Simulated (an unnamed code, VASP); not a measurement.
# RbPd at 3 levels of theory: results, times and hardware

The system is a crystal of composition RbPd. A run at the PBE0 level (2 atoms, 3×3×3 k mesh) finished in 96 s in VASP, with 1 MPI rank on an AMD EPYC 7R13 (Zen 3).

Cell: 2 atoms, space group Pm-3m, edges of 4.140 Å, angles of 90°, 35.47 Å³ per atom. Single points, run with VASP 6.6.1. Settings: no spin polarisation.

| Method | Basis | k mesh | Gap (eV) | Pressure (GPa) | Wall time | Hardware |
| --- | --- | --- | --- | --- | --- | --- |
| PBE | PAW (Pd, Rb_sv), 520 eV | 4×4×4 | none | −1.4 | 12 s | 1 MPI rank, Intel Xeon Platinum 8259CL (Cascade Lake) |
| PBE0 | PAW (Pd, Rb_sv), 400 eV | 3×3×3 | none | −1.4 | 96 s | 1 MPI rank, AMD EPYC 7R13 (Zen 3) |

No ratio is drawn from the two times, since the runs differ in hardware and settings. The time of PBE0 includes a first step with PBE, which took 4.2 s. A busy host probably lengthened the run of PBE0.

Starting cell: 2 atoms, space group Pm-3m, edges of 3.889 Å, angles of 90°, 29.41 Å³ per atom. Relaxation of cell and atoms, run with the unnamed code. Further output: DOS, Bader charges, populations and fields on a grid. Settings: plane waves to 500 eV with PAW; a 9×9×9 k mesh; no spin polarisation; started from an earlier run. r²SCAN result: relaxed volume 29.63 Å³/atom, no gap.

Each step of the PBE0 run was launched with `mpirun -np 1 vasp_std > vasp.out`.

Times are wall-clock times, each measured once on a shared host, where other jobs can slow it. The 3×3×3 mesh is coarse, and a denser one would cost more. The results hold for the settings shown, and need not be converged.
